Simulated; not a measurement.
# The cost of calculations on Rb3BP2

The system is a crystal of composition Rb3BP2. A relaxation of cell and atoms at the r²SCAN level (12 atoms, 3×3×3 k mesh) finished in 4.4 min, on 2 threads of an Arm Neoverse N1, building on an earlier run. Every run below took under five minutes.

Starting cell: 12 atoms, space group C2/c, edges of 6.675, 6.675 and 9.477 Å, angles of 75.4°, 75.4° and 88.1°, 32.94 Å³ per atom. Relaxation of cell and atoms, computed with an electronic-structure code. Further output: DOS, Bader charges, populations and fields on a grid. Settings: plane waves to 500 eV with PAW; a 3×3×3 k mesh; no spin polarisation; started from an earlier run. r²SCAN took 4.4 min on 2 threads of an Arm Neoverse N1. Result: relaxed volume 32.67 Å³/atom, gap 2.09 eV.

Starting cell: 12 atoms, space group C2/c, edges of 6.664, 6.664 and 9.475 Å, angles of 104.7°, 104.7° and 88.1°, 32.78 Å³ per atom. Relaxation of cell and atoms, computed with an electronic-structure code. Settings: plane waves to 420 eV with PAW; a 4×4×4 k mesh; no spin polarisation. PBE took 2.3 min on 1 thread of an Arm Neoverse V2. Result: relaxed volume 33.37 Å³/atom, gap 1.59 eV.

The r²SCAN run was launched with `dft run input.yaml --threads 2 --pin off --max-ram 3584MiB --backend cpu --events-out ev --progress --plain --runs-dir out`.

Each time is the wall time of a single run on a shared host, where other jobs can slow it. The times of the program are those of a development build of December 2026. Gaps are read on the k mesh, which can miss the band edges. Results belong to these settings; their convergence is not shown here.
